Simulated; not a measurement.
# How long does PBE0 take for C5H5N3O3Si?

C5H5N3O3Si has 17 atoms, and is taken here as neutral and with spin multiplicity 3, which need not be its ground state. A run at the PBE0-D4/def2-TZVP level (408 basis functions) needed 2.8 min, on 4 threads of an Arm Neoverse V2. Every run below took under five minutes.

Neighbour distances include: Si–N 1.71 Å, Si–C 1.85 Å, C–O 1.17 Å, C–N 1.20 Å. Single points, run with an electronic-structure code. Settings: def2-TZVP (408 functions); unrestricted; no search from other starts. Each one ran with 4 threads of an Arm Neoverse V2.

| Method | Energy (hartree) | Wall time | Notes |
| --- | --- | --- | --- |
| PBE-D4 | −872.37873 | 41 s | started from an earlier run |
| r²SCAN-D4 | −872.83371 | 79 s | started from an earlier run |
| PBE0-D4 | −872.38097 | 2.8 min |  |

No ratio to PBE-D4 is drawn for r²SCAN-D4 or PBE0-D4, because of different settings or a start from an earlier run.

The PBE0-D4 run was launched with `dft run in.yaml --threads 4 --pin off --events-out ev --progress --plain --max-ram 6963MiB`.

Each time is the wall time of a single run on a shared host, where other jobs can slow it. The program was a development build of December 2026, and later builds may differ in speed. The results hold for the settings shown, and need not be converged.
